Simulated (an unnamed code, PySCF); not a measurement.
What LDA and CCSD(T) cost for C7H14

C7H14 (SMILES CC1CCC(C)C1) has 21 atoms, and is taken here as neutral and with spin multiplicity 1. A run at the CCSD(T)/def2-TZVPP level (413 basis functions) finished in 21 s in the unnamed code, on one NVIDIA H100 GPU and 2 threads of an AMD EPYC 7R13 (Zen 3).

Neighbour distances: C–C 1.52 to 1.54 Å, C–H 1.09 to 1.10 Å. Single points, run with the unnamed code. Hardware for each run: one NVIDIA H100 GPU and 2 threads of an AMD EPYC 7R13 (Zen 3).

Method      Basis                       Energy (hartree)  Correlation energy (hartree)  HOMO–LUMO gap (eV)  Dipole (D)  Wall time  Notes
LDA         def2-TZVPP (413 functions)  −272.67116        –                             7.29                –           3.8 s
revPBE-D4   def2-TZVPP (413 functions)  −275.24938        –                             7.51                –           6.0 s
B97M-V      def2-TZVPP (413 functions)  −275.29764        –                             8.00                –           5.5 s
r²SCAN-D4   def2-TZVPP (413 functions)  −275.11349        –                             8.42                0.20        5.5 s      also forces
HSE06-D4    def2-TZVPP (413 functions)  −274.94042        –                             8.83                –           9.0 s
PBE0-D4     def2-TZVPP (413 functions)  −274.95935        –                             9.60                –           4.2 s
r²SCANh-D4  def2-TZVPP (413 functions)  −275.10654        –                             9.16                –           4.5 s
B2PLYP      def2-TZVPP (413 functions)  −275.01414        –                             –                   –           8.0 s      7 frozen orbitals
MP2         def2-QZVPP (819 functions)  −274.63893        −1.29270                      –                   –           20 s       7 frozen orbitals
RPA@PBE     def2-TZVPP (413 functions)  −275.30900        −2.03857                      –                   –           9.5 s      7 frozen orbitals
CCSD(T)     def2-TZVPP (413 functions)  −274.67447        −1.34079                      –                   –           21 s       7 frozen orbitals

No ratio to LDA/def2-TZVPP is drawn for the higher levels, because of different settings or a GPU on a shared host. A busy host probably lengthened several of these runs.

Neighbour distances: C–C 1.52 to 1.54 Å, C–H 1.09 to 1.10 Å. Single points, run with PySCF 2.14.0. Settings: def2-SVP (168 functions). Each run used 1 thread of an Intel Xeon at 2.7 GHz.

Method  Energy (hartree)  HOMO–LUMO gap (eV)  Dipole (D)  Notes
r²SCAN  −274.80587        8.84                0.15
B3LYP   −274.98798        9.65                0.16
B2PLYP  −274.64772        –                   –           7 frozen orbitals

The CCSD(T)/def2-TZVPP run was launched with:
    dft run in.yaml --threads 2 --pin off --events-out ev --progress --plain --max-ram 32768MiB --backend cuda --devices 0, --max-vram 18GiB

Times are wall-clock times, each measured once on a shared host, where other jobs can slow it. Other jobs may have used the GPU too. The unnamed code was a development build of December 2026, and later builds may differ in speed. Unless noted, its times include a search for a lower state from other starts. Results belong to these settings; their convergence is not shown here.
